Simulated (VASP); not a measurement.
# What PBEsol and r²SCAN cost for Mg32Ge3Si13

The system is a periodic cell of composition Mg32Ge3Si13. A run at the r²SCAN level (96 atoms, 1×1×1 shifted k mesh) took 12 min in VASP, with 4 MPI ranks on an Intel Xeon 6975P-C (Granite Rapids).

Cell: 96 atoms, space group P4/mmm, edges of 12.664 Å, angles of 90°, 21.16 Å³ per atom. Single points with forces and stress, computed with VASP 6.6.1. Settings: a 1×1×1 shifted k mesh; no spin polarisation; symmetry off.

| Method | Basis | Gap (eV) | Pressure (GPa) | Largest force (eV/Å) | Wall time | Hardware | Notes |
| --- | --- | --- | --- | --- | --- | --- | --- |
| PBEsol | PAW (Ge_d, Mg, Si), 550 eV | – | 0.0 | 0.015 | 19 min | 1 MPI rank, Intel Xeon Platinum 8488C (Sapphire Rapids) | also fields on a grid |
| r²SCAN | PAW (Ge_d, Mg, Si), 600 eV | 0.87 | 0.1 | 0.026 | 12 min | 4 MPI ranks, Intel Xeon 6975P-C (Granite Rapids) |  |
| r²SCAN | PAW (Ge_d, Mg, Si), 520 eV | 0.86 | 0.0 | 0.026 | 9.8 min | 1 × NVIDIA H100 + 1 MPI rank, AMD EPYC 7R13 (Zen 3) |  |

No ratio to PBEsol is drawn for r²SCAN (CPU) or r²SCAN (GPU), since the runs differ in hardware and settings. The times of r²SCAN (CPU) and r²SCAN (GPU) include a first step with PBE, which took 3.6 min and 2.8 min.

Each step of the r²SCAN (CPU) run was launched with `mpirun -np 4 vasp_std > vasp.out`.

Times are wall-clock times, each measured once on a shared host, where other jobs can slow it. Other jobs may have used the GPU too. Gaps are read on the k mesh, which can miss the band edges. The results hold for the settings shown, and need not be converged.
